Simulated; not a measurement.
# The cost of calculations on SnNHF

SnNHF has 4 atoms, and is taken here as neutral and with spin multiplicity 2. A run at the MP2/def2-TZVPP level (126 basis functions) needed 16 s, on 1 thread of an Arm Neoverse V2.

Neighbour distances: Sn–F 1.96 Å, Sn–N 2.06 Å, N–H 1.03 Å. Single points, run with an electronic-structure code. Settings: def2-TZVPP (126 functions); unrestricted; core potential. Each one ran with 1 thread of an Arm Neoverse V2.
- PBE: 5.7 s; energy −369.38894 hartree
- r²SCAN: 12 s; energy −369.55798 hartree
- HF: 13 s; energy −367.88901 hartree
- B3LYP: 6.6 s; energy −369.62321 hartree
- ωB97M-V: 43 s; energy −369.45394 hartree
- MP2 (6 frozen orbitals): 16 s; energy −368.61485 hartree, correlation energy −0.72583 hartree

No ratio to PBE is drawn for the higher levels, because of searches for a lower state.

The MP2 run was launched with `dft run input.yaml --threads 1 --pin off --max-ram 3480MiB --events-out events.jsonl --progress --plain --runs-dir runs`.

Each time is the wall time of a single run on a host shared with other jobs, which makes it rough. The times of the program are those of a development build of December 2026. Unless noted, its times include a search for a lower state from other starts. Results belong to these settings; their convergence is not shown here.
